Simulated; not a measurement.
# What r²SCAN and CCSD(T) cost for C5H5B2N

C5H5B2N (SMILES BC1=CB(C#N)C=C1) has 13 atoms, and is taken here as neutral and with spin multiplicity 1. A run at the CCSD(T)/def2-SVP level (137 basis functions) finished in 1.8 min, on 2 threads of an AMD EPYC (Zen 3). Every run below took under five minutes.

Neighbour distances include: C–N 1.16 Å, C–C 1.35 to 1.53 Å, B–C 1.53 to 1.60 Å, C–H 1.09 to 1.10 Å. Single points, computed with an electronic-structure code. Each one ran with 2 threads of an AMD EPYC (Zen 3).

| Method | Basis | Energy (hartree) | Correlation energy (hartree) | Wall time | Notes |
| --- | --- | --- | --- | --- | --- |
| MP2 | def2-TZVPP (318 functions) | −297.25096 | −1.13157 | 38 s | 8 frozen orbitals |
| CCSD(T) | def2-SVP (137 functions) | −296.82371 | −1.03313 | 1.8 min | 8 frozen orbitals |

No cost ratio is given, since the runs differ in settings.

Another geometry was used too. Neighbour distances include: C–N 1.15 Å, C–C 1.34 to 1.50 Å, B–C 1.51 to 1.58 Å, C–H 1.08 Å. Single point, computed with an electronic-structure code. Settings: def2-SVP (137 functions); no search from other starts. r²SCAN-D4 took 7.8 s on 2 threads of an AMD EPYC (Zen 3). Result: energy −297.49946 hartree, HOMO–LUMO gap 1.59 eV.

The CCSD(T)/def2-SVP run was launched with `dft run input.yaml --threads 2 --pin off --max-ram 5220MiB --events-out events.jsonl --progress --plain --runs-dir runs`.

Each time is the wall time of a single run on a host shared with other jobs, which makes it rough. The program was a development build of December 2026, and later builds may differ in speed. Unless noted, its times include a search for a lower state from other starts. The results hold for the settings shown, and need not be converged.
